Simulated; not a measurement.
# Timings for PtCl2: PBE, CCSD(T) and more

PtCl2 has 3 atoms, and is taken here with a charge of +1 and with spin multiplicity 2. A run at the CCSD(T)/def2-TZVPP level (140 basis functions) finished in 41 s, on 4 threads of an Arm Neoverse V1, building on an earlier run. Every run below took under a minute.

Neighbour distances: Pt–Cl 2.16 Å. Single points, run with an electronic-structure code. Settings: unrestricted; core potential. Hardware for each run: 4 threads of an Arm Neoverse V1.

| Method | Basis | Energy (hartree) | Correlation energy (hartree) | Wall time | Notes |
| --- | --- | --- | --- | --- | --- |
| PBE-D4 | def2-TZVP (114 functions) | −1039.11872 | – | 4.1 s | no search from other starts; started from an earlier run |
| r²SCAN-D4 | def2-TZVP (114 functions) | −1039.42626 | – | 11 s | no search from other starts; started from an earlier run |
| PBE0-D4 | def2-TZVP (114 functions) | −1039.11246 | – | 11 s |  |
| CCSD(T) | def2-TZVPP (140 functions) | −1038.10043 | −0.98857 | 41 s | 10 frozen orbitals; no search from other starts; started from an earlier run |

No ratio to PBE-D4/def2-TZVP is drawn for r²SCAN-D4/def2-TZVP, PBE0-D4/def2-TZVP or CCSD(T)/def2-TZVPP, because of different settings or a start from an earlier run. ⟨S²⟩ of the unrestricted determinant reaches 1.62, against 0.75 for a pure spin state. The T1 diagnostic reaches 0.080, so coupled cluster is less dependable here than usual.

The CCSD(T)/def2-TZVPP run was launched with `dft run in.yaml --threads 4 --pin off --events-out ev --progress --plain --max-ram 3916MiB`.

Times are wall-clock times, each measured once on a host shared with other jobs, which makes it rough. The program was a development build of December 2026, and later builds may differ in speed. Unless noted, its times include a search for a lower state from other starts. Results belong to these settings; their convergence is not shown here.
